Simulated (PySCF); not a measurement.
# What CAM-B3LYP and PBE0 cost for C5H3F3S

C5H3F3S (SMILES FC(F)(F)c1ccsc1) has 12 atoms, and is taken here as neutral and with spin multiplicity 1. A TDDFT calculation at the PBE0/def2-SVPD level (220 basis functions) finished in 35 s in PySCF, on 1 thread of an AMD EPYC 7R43 (Zen 3). Every run below took under a minute.

Neighbour distances: C–S 1.71 to 1.72 Å, C–F 1.34 to 1.35 Å, C–C 1.36 to 1.49 Å, C–H 1.07 Å. TDDFT calculation with polarisability, run with PySCF 2.14.0 (with in-house routines). Settings: def2-SVPD (220 functions); density fitting. PBE0 (3 singlets and 5 triplets; Tamm–Dancoff) took 35 s on 1 thread of an AMD EPYC 7R43 (Zen 3). Result: lowest singlet excitation 6.02 eV, HOMO–LUMO gap 6.53 eV.

Another geometry was used too. Neighbour distances: C–S 1.71 to 1.72 Å, C–F 1.34 Å, C–C 1.37 to 1.49 Å, C–H 1.09 Å. TDDFT calculation with polarisability, run with PySCF 2.14.0 (with in-house routines). Settings: def2-SVPD (220 functions); density fitting; continuum solvent, cyclohexane. CAM-B3LYP (6 singlets) took 49 s on 1 thread of an Intel Xeon Platinum 8488C (Sapphire Rapids). Result: lowest singlet excitation 5.78 eV, HOMO–LUMO gap 8.85 eV.

Times are wall-clock times, each measured once on a host shared with other jobs, which makes it rough. Results belong to these settings; their convergence is not shown here.
